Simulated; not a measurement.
# BGeH5O: results and run times by method

BGeH5O has 8 atoms, and is taken here as neutral and with spin multiplicity 1. A run at the r²SCAN-D4/def2-SVP level (85 basis functions) needed 2.5 s, on 1 thread of an Arm Neoverse V2. Every run below took under ten seconds.

Neighbour distances include: Ge–O 2.31 Å, B–Ge 2.39 Å, B–O 1.37 Å, Ge–H 1.58 to 1.60 Å. Single points, computed with an electronic-structure code. Each run used 1 thread of an Arm Neoverse V2.
- r²SCAN-D4 (def2-SVP, 85 functions; no search from other starts): 2.5 s; energy −2179.65707 hartree
- HF (STO-3G, 33 functions): 0.18 s; energy −2152.82630 hartree

No ratio is drawn from the two times, since the runs differ in settings.

The r²SCAN-D4/def2-SVP run was launched with `dft run input.yaml --threads 1 --pin off --max-ram 2610MiB --events-out events.jsonl --progress --plain --runs-dir runs`.

Each time is the wall time of a single run on a shared host, where other jobs can slow it. The times of the program are those of a development build of December 2026. Unless noted, its times include a search for a lower state from other starts. Results belong to these settings; their convergence is not shown here.
